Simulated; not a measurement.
# The cost of calculations on CPSSi

CPSSi (SMILES P#C[Si]=S) has 4 atoms, and is taken here as neutral and with spin multiplicity 2. A run at the CCSD(T)/def2-SVP level (68 basis functions) took 11 s, on 1 thread of an Arm Neoverse V1. Every run below took under a minute.

Neighbour distances: Si–S 1.99 Å, C–P 1.58 Å, Si–C 1.82 Å. Single points, run with an electronic-structure code. Settings: unrestricted. Each one ran with 1 thread of an Arm Neoverse V1.
- PBE0 (def2-TZVPD, 169 functions; also forces): 20 s; energy −1066.68418 hartree, dipole 2.91 D
- MP2 (def2-TZVPP, 157 functions; 16 frozen orbitals): 23 s; energy −1065.55771 hartree, correlation energy −0.49859 hartree
- CCSD(T) (def2-SVP, 68 functions; 16 frozen orbitals): 11 s; energy −1065.13518 hartree, correlation energy −0.47706 hartree

No ratio to PBE0/def2-TZVPD is drawn for MP2/def2-TZVPP or CCSD(T)/def2-SVP, since the runs differ in settings. ⟨S²⟩ of the unrestricted determinant reaches 1.52, against 0.75 for a pure spin state. The T1 diagnostic reaches 0.079, so coupled cluster is less dependable here than usual.

Another geometry was used too. Neighbour distances: Si–S 1.99 Å, C–P 1.61 Å, Si–C 1.77 Å. Single point, computed with an electronic-structure code. Settings: def2-SVP (68 functions); unrestricted; no search from other starts. r²SCAN-D4 took 4.5 s on 1 thread of an Arm Neoverse V1. Result: energy −1066.61982 hartree.

The CCSD(T)/def2-SVP run was launched with `dft run input.yaml --threads 1 --pin off --max-ram 2610MiB --events-out events.jsonl --progress --plain --runs-dir runs`.

Each time is the wall time of a single run on a shared host, where other jobs can slow it. The program was a development build of December 2026, and later builds may differ in speed. Unless noted, its times include a search for a lower state from other starts. Results belong to these settings; their convergence is not shown here.
